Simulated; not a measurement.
# How long does CCSD(T) take for C3H7F3Si?

C3H7F3Si (SMILES CC([SiH3])C(F)(F)F) has 14 atoms, and is taken here as neutral and with spin multiplicity 1. A run at the CCSD(T)/def2-SVP level (137 basis functions) needed 25 s, on 4 threads of an Arm Neoverse V1.

Neighbour distances include: Si–C 1.92 Å, C–F 1.36 Å, C–C 1.52 to 1.54 Å, Si–H 1.50 Å. Single points, run with an electronic-structure code. Each one ran with 4 threads of an Arm Neoverse V1.

| Method | Basis | Energy (hartree) | Correlation energy (hartree) | Wall time | Notes |
| --- | --- | --- | --- | --- | --- |
| MP2 | def2-TZVPP (326 functions) | −706.51090 | −1.38132 | 7.2 s | 11 frozen orbitals |
| CCSD(T) | def2-SVP (137 functions) | −705.68172 | −1.15685 | 25 s | 11 frozen orbitals |

No ratio is drawn from the two times, since the runs differ in settings.

Another geometry was used too. Neighbour distances include: Si–C 1.92 Å, C–F 1.35 Å, C–C 1.50 to 1.53 Å, Si–H 1.46 Å. Single point, run with an electronic-structure code. Settings: def2-SVP (137 functions); no search from other starts. r²SCAN-D4 took 1.8 s on 4 threads of an Arm Neoverse V1. Result: energy −706.93595 hartree.

The CCSD(T)/def2-SVP run was launched with `dft run input.yaml --threads 4 --pin off --max-ram 7830MiB --events-out events.jsonl --progress --plain --runs-dir runs`.

Each time is the wall time of a single run on a host shared with other jobs, which makes it rough. The times of the program are those of a development build of December 2026. Unless noted, its times include a search for a lower state from other starts. Results belong to these settings; their convergence is not shown here.
